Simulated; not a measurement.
# CHNZn: results and run times by method

CHNZn (SMILES N#[C][ZnH]) has 4 atoms, and is taken here as neutral and with spin multiplicity 3, which need not be its ground state. A run at the PBE0/def2-TZVPD level (134 basis functions) took 16 s, on 2 threads of an Arm Neoverse V1.

Neighbour distances: Zn–C 1.90 Å, C–N 1.15 Å, Zn–H 1.52 Å. Single point, computed with an electronic-structure code. Settings: def2-TZVPD (134 functions); unrestricted. PBE0 took 16 s on 2 threads of an Arm Neoverse V1. Result: energy −1872.29172 hartree.

Another geometry was used too. Neighbour distances: Zn–C 1.95 Å, C–N 1.15 Å, Zn–H 1.49 Å. Single point, run with an electronic-structure code. Settings: def2-SVP (64 functions); unrestricted; no search from other starts. r²SCAN-D4 took 15 s on 2 threads of an Arm Neoverse V1. Result: energy −1872.20478 hartree.

The PBE0/def2-TZVPD run was launched with `dft run input.yaml --threads 2 --pin off --max-ram 4350MiB --events-out events.jsonl --progress --plain --runs-dir runs`.

Each time is the wall time of a single run on a shared host, where other jobs can slow it. The program was a development build of December 2026, and later builds may differ in speed. Unless noted, its times include a search for a lower state from other starts. The results hold for the settings shown, and need not be converged.
